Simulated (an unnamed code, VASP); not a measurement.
Timings for BaTiO3: PBEsol, HSE06 and more

The system is an interface cell of composition BaTiO3.

Cell: 5 atoms, edges of 3.891, 3.891 and 4.029 Å, angles of 90°. Single points with forces, populations and analysis of states, computed with the unnamed code. Settings: a 4×4×2 k mesh; no spin polarisation. Each run used one NVIDIA H100 GPU and 2 threads of an AMD EPYC 7R13 (Zen 3).

Method  Basis        Gap (eV)
r²SCAN  PAW, 500 eV  2.12
HSE06   PAW, 420 eV  3.18

The cell is the same as above. Single points with forces, stress and fields on a grid, run with VASP 6.6.1. Settings: no spin polarisation. Each one ran with 1 MPI rank on an Intel Xeon.

Method  Basis                          k mesh  Gap (eV)  Wall time
PBEsol  PAW (Ba_sv, O, Ti_sv), 520 eV  5×5×4   1.83      32 s
r²SCAN  PAW (Ba_sv, O, Ti_sv), 580 eV  4×4×2   2.08      54 s
HSE06   PAW (Ba_sv, O, Ti_sv), 520 eV  4×4×2   3.12      22 min

No ratio to PBEsol is drawn for r²SCAN or HSE06, since the runs differ in settings. The times of r²SCAN and HSE06 include a first step with PBE, which took 20 s and 20 s.

The HSE06 (unnamed code) run was launched with:
    dft run in.yaml --threads 2 --pin off --max-ram 20900MiB --runs-dir r --events-out ev --progress --plain --backend cuda --devices 0, --max-vram 18GiB

Times are wall-clock times, each measured once on a shared host, where other jobs can slow it. Other jobs may have used the GPU too. Gaps lie between the cell's highest filled and lowest empty level on the k mesh. The 4×4×2 mesh is coarse, and a denser one would cost more. The results hold for the settings shown, and need not be converged.
